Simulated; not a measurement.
# The cost of calculations on C6H9FS

C6H9FS (SMILES CCC1=C(F)SCC1) has 17 atoms, and is taken here as neutral and with spin multiplicity 1. A run at the CCSD(T)/def2-SVP level (161 basis functions) needed 60 s, on 4 threads of an Arm Neoverse V1.

Neighbour distances: C–S 1.78 to 1.85 Å, C–F 1.33 Å, C–C 1.34 to 1.54 Å, C–H 1.10 to 1.11 Å. Single points, computed with an electronic-structure code. Each one ran with 4 threads of an Arm Neoverse V1.

| Method | Basis | Energy (hartree) | Correlation energy (hartree) | Wall time | Notes |
| --- | --- | --- | --- | --- | --- |
| MP2 | def2-TZVPP (385 functions) | −730.95209 | −1.42183 | 14 s | 12 frozen orbitals |
| CCSD(T) | def2-SVP (161 functions) | −730.26244 | −1.25199 | 60 s | 12 frozen orbitals |

No cost ratio is given, since the runs differ in settings.

Another geometry was used too. Neighbour distances: C–S 1.76 to 1.83 Å, C–F 1.34 Å, C–C 1.33 to 1.53 Å, C–H 1.09 to 1.10 Å. Single point, run with an electronic-structure code. Settings: def2-SVP (161 functions); no search from other starts. r²SCAN-D4 took 2.7 s on 4 threads of an Arm Neoverse V1. Result: energy −731.48596 hartree.

The CCSD(T)/def2-SVP run was launched with `dft run input.yaml --threads 4 --pin off --max-ram 7830MiB --events-out events.jsonl --progress --plain --runs-dir runs`.

Each time is the wall time of a single run on a host shared with other jobs, which makes it rough. The program was a development build of December 2026, and later builds may differ in speed. Unless noted, its times include a search for a lower state from other starts. The results hold for the settings shown, and need not be converged.
